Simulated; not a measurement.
# Timings for Mg5Zn3O8: PBEsol and HSE06

The system is a periodic cell of composition Mg5Zn3O8. A run at the HSE06 level (96 atoms, 1×1×1 shifted k mesh) needed 63 s, on one NVIDIA H100 GPU and 4 threads of an AMD EPYC 7R13 (Zen 3). Every run below took under five minutes.

Cell: 96 atoms, space group P1, edges of 9.800, 11.312 and 10.254 Å, angles of 90°, 11.84 Å³ per atom. Single point with forces, populations, fields on a grid and analysis of states, run with an electronic-structure code. Settings: plane waves to 420 eV with PAW; a 1×1×1 shifted k mesh; no spin polarisation; symmetry off. HSE06 took 63 s on one NVIDIA H100 GPU and 4 threads of an AMD EPYC 7R13 (Zen 3). Result: gap 4.77 eV, largest force 0.154 eV/Å.

Starting cell: 96 atoms, space group P1, edges of 9.824, 11.343 and 10.194 Å, angles of 90°, 11.83 Å³ per atom. Relaxation of the atoms and part of the cell, computed with an electronic-structure code. Further output: populations. Settings: plane waves to 420 eV with PAW; a 1×1×1 shifted k mesh; no spin polarisation; symmetry off. PBEsol took 11 s on one NVIDIA H100 GPU and 4 threads of an AMD EPYC 7R13 (Zen 3). Result: relaxed volume 11.84 Å³/atom, gap 2.99 eV.

The HSE06 run was launched with `dft run in.yaml --threads 4 --pin off --max-ram 38950MiB --runs-dir r --events-out ev --progress --plain --backend cuda --devices 0, --max-vram 37GiB`.

Each time is the wall time of a single run on a shared host, where other jobs can slow it. Other jobs may have used the GPU too. The times of the program are those of a development build of December 2026. Gaps are read on the k mesh, which can miss the band edges. The results hold for the settings shown, and need not be converged.
